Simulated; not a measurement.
# What PBE and HSE06 cost for C6H21N3SSi2

C6H21N3SSi2 has 33 atoms, and is taken here with a charge of +1 and with spin multiplicity 2. A run at the HSE06-D4/def2-TZVP level (516 basis functions) finished in 4.6 s, on one NVIDIA H100 GPU and 2 threads of an AMD EPYC 7R13 (Zen 3), building on an earlier run.

Neighbour distances include: Si–S 2.15 to 2.18 Å, Si–N 1.73 to 1.74 Å, C–N 1.45 Å, Si–H 1.49 Å. Single points, run with an electronic-structure code. Settings: def2-TZVP (516 functions); unrestricted; no search from other starts; density fitting. Hardware for each run: one NVIDIA H100 GPU and 2 threads of an AMD EPYC 7R13 (Zen 3).

| Method | Energy (hartree) | Wall time | Notes |
| --- | --- | --- | --- |
| PBE-D4 | −1381.75940 | 4.3 s | started from an earlier run |
| HSE06-D4 | −1381.84127 | 4.6 s | started from an earlier run |
| PBE0-D4 | −1381.88665 | 6.5 s |  |

No ratio to PBE-D4 is drawn for HSE06-D4 or PBE0-D4, because of different settings or a start from an earlier run.

The starting geometry is the same as above. Geometry optimisation, computed with an electronic-structure code. Settings: def2-SVP (285 functions); unrestricted; no search from other starts. r²SCAN-D4 took 61 s on one NVIDIA H100 GPU and 2 threads of an AMD EPYC 7R13 (Zen 3). Result: energy −1381.65051 hartree.

The HSE06-D4/def2-TZVP run was launched with `dft run in.yaml --threads 2 --pin off --events-out ev --progress --plain --max-ram 22528MiB --backend cuda --devices 0, --max-vram 18GiB`.

Times are wall-clock times, each measured once on a host shared with other jobs, which makes it rough. Other jobs may have used the GPU too. The program was a development build of December 2026, and later builds may differ in speed. Results belong to these settings; their convergence is not shown here.
